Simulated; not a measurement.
# In2Ga at 9 levels of theory: results, times and hardware

In2Ga has 3 atoms, and is taken here with a charge of −1 and with spin multiplicity 3, which need not be its ground state. A run at the RPA@PBE/def2-TZVPD level (166 basis functions) needed 2.5 s, on 4 threads of an AMD EPYC 9R45 (Zen 5), building on an earlier run. Every run below took under a minute.

Neighbour distances: In–In 3.13 Å, In–Ga 2.63 Å. Single points, run with an electronic-structure code. Settings: def2-TZVPD (166 functions); unrestricted; no search from other starts; core potential; started from an earlier run. Each one ran with 4 threads of an AMD EPYC 9R45 (Zen 5).

| Method | Energy (hartree) | Correlation energy (hartree) | Wall time | Notes |
| --- | --- | --- | --- | --- |
| BLYP-D4 | −2305.20275 | – | 2.7 s |  |
| PBE-D4 | −2304.92564 | – | 1.6 s |  |
| r²SCAN-D4 | −2305.33111 | – | 6.0 s |  |
| HF | −2301.72221 | – | 7.5 s |  |
| PBE0-D4 | −2304.94825 | – | 4.4 s |  |
| r²SCANh-D4 | −2305.29143 | – | 7.5 s |  |
| PBE-QIDH | −2304.17957 | – | 11 s | 17 frozen orbitals |
| MP2 | −2302.47930 | −0.75704 | 4.8 s | 17 frozen orbitals |
| RPA@PBE | −2302.74838 | −1.09397 | 2.5 s | 17 frozen orbitals |

No ratio to PBE-D4 is drawn for the higher levels, because of a start from an earlier run. The highest filled level lies above zero in at least one run, where the extra charge is then held only by the finite basis. ⟨S²⟩ of the unrestricted determinant reaches 2.84, against 2.00 for a pure spin state.

The RPA@PBE run was launched with `dft run in.yaml --threads 4 --pin off --events-out ev --progress --plain --max-ram 3916MiB`.

Times are wall-clock times, each measured once on a host shared with other jobs, which makes it rough. The program was a development build of December 2026, and later builds may differ in speed. Results belong to these settings; their convergence is not shown here.
